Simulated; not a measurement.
C2H4BrFSi: results and run times by method

C2H4BrFSi (SMILES C=C[SiH](F)Br) has 9 atoms, and is taken here as neutral and with spin multiplicity 3, which need not be its ground state. A run at the PBE0-DH/x2c-TZVPPall level (239 basis functions) needed 74 s, on 2 threads of an AMD EPYC 7R13 (Zen 3).

Neighbour distances include: Si–Br 2.21 Å, Si–F 1.60 Å, Si–C 1.87 Å, C–C 1.33 Å. Single point, computed with an electronic-structure code. Settings: def2-SVP (112 functions); unrestricted; no search from other starts. r²SCAN-D4 took 5.1 s on 2 threads of an Intel Xeon at 2.7 GHz. Result: energy −3041.38180 hartree.

Another geometry was used too. Neighbour distances include: Si–Br 2.21 Å, Si–F 1.59 Å, Si–C 1.84 Å, C–C 1.33 Å. Single point with forces, run with an electronic-structure code. Settings: x2c-TZVPPall (239 functions); unrestricted. PBE0-DH (17 frozen orbitals) took 74 s on 2 threads of an AMD EPYC 7R13 (Zen 3). Result: energy −3074.24097 hartree.

The PBE0-DH/x2c-TZVPPall run was launched with:
    dft run in.yaml --threads 2 --pin off --events-out ev --progress --plain --max-ram 32768MiB --backend cpu

Each time is the wall time of a single run on a shared host, where other jobs can slow it. The times of the program are those of a development build of December 2026. Unless noted, its times include a search for a lower state from other starts. The results hold for the settings shown, and need not be converged.
